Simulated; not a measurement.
# Timings for C6H3FO2: r²SCAN and PBE0

C6H3FO2 (SMILES O=C1C=CC(=O)C(F)=C1) has 12 atoms, and is taken here as neutral and with spin multiplicity 3, which need not be its ground state. A run at the PBE0/def2-SVPD level (213 basis functions) finished in 19 s, on 4 threads of an Arm Neoverse V1. Every run below took under a minute.

Neighbour distances: C–F 1.32 Å, C–O 1.21 to 1.22 Å, C–C 1.34 to 1.50 Å, C–H 1.09 Å. Single point, run with an electronic-structure code. Settings: def2-SVPD (213 functions); unrestricted. PBE0 took 19 s on 4 threads of an Arm Neoverse V1. Result: energy −479.75612 hartree.

Another geometry was used too. Neighbour distances: C–F 1.33 Å, C–O 1.21 Å, C–C 1.33 to 1.49 Å, C–H 1.08 Å. Single point, run with an electronic-structure code. Settings: def2-SVP (141 functions); unrestricted; no search from other starts. r²SCAN-D4 took 3.9 s on 4 threads of an Arm Neoverse V1. Result: energy −480.01779 hartree.

The PBE0/def2-SVPD run was launched with `dft run input.yaml --threads 4 --pin off --max-ram 7830MiB --events-out events.jsonl --progress --plain --runs-dir runs`.

Times are wall-clock times, each measured once on a host shared with other jobs, which makes it rough. The program was a development build of December 2026, and later builds may differ in speed. Unless noted, its times include a search for a lower state from other starts. The results hold for the settings shown, and need not be converged.
